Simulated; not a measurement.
# What r²SCAN and CCSD(T) cost for C3H7AlN2

C3H7AlN2 has 13 atoms, and is taken here as neutral and with spin multiplicity 1. A run at the CCSD(T)/def2-SVP level (123 basis functions) needed 38 s, on 2 threads of an Intel Xeon at 2.5 GHz (Skylake/Cascade Lake). Every run below took under a minute.

Neighbour distances include: Al–N 2.00 Å, Al–C 1.95 to 1.96 Å, C–N 1.17 to 1.54 Å, N–H 1.02 Å. Single points, computed with an electronic-structure code. Hardware for each run: 2 threads of an Intel Xeon at 2.5 GHz (Skylake/Cascade Lake).
- MP2 (def2-TZVPP, 295 functions; 10 frozen orbitals): 30 s; energy −469.59783 hartree, correlation energy −0.97871 hartree
- CCSD(T) (def2-SVP, 123 functions; 10 frozen orbitals): 38 s; energy −469.14897 hartree, correlation energy −0.87668 hartree

No cost ratio is given, since the runs differ in settings.

Another geometry was used too. Neighbour distances include: Al–N 2.03 Å, Al–C 1.98 to 1.99 Å, C–N 1.15 to 1.53 Å, N–H 1.02 Å. Single point, run with an electronic-structure code. Settings: def2-SVP (123 functions); no search from other starts. r²SCAN-D4 took 6.6 s on 2 threads of an Intel Xeon at 2.5 GHz (Skylake/Cascade Lake). Result: energy −470.06686 hartree, HOMO–LUMO gap 5.61 eV.

The CCSD(T)/def2-SVP run was launched with `dft run input.yaml --threads 2 --pin off --max-ram 5220MiB --events-out events.jsonl --progress --plain --runs-dir runs`.

Times are wall-clock times, each measured once on a host shared with other jobs, which makes it rough. The times of the program are those of a development build of December 2026. Unless noted, its times include a search for a lower state from other starts. The results hold for the settings shown, and need not be converged.
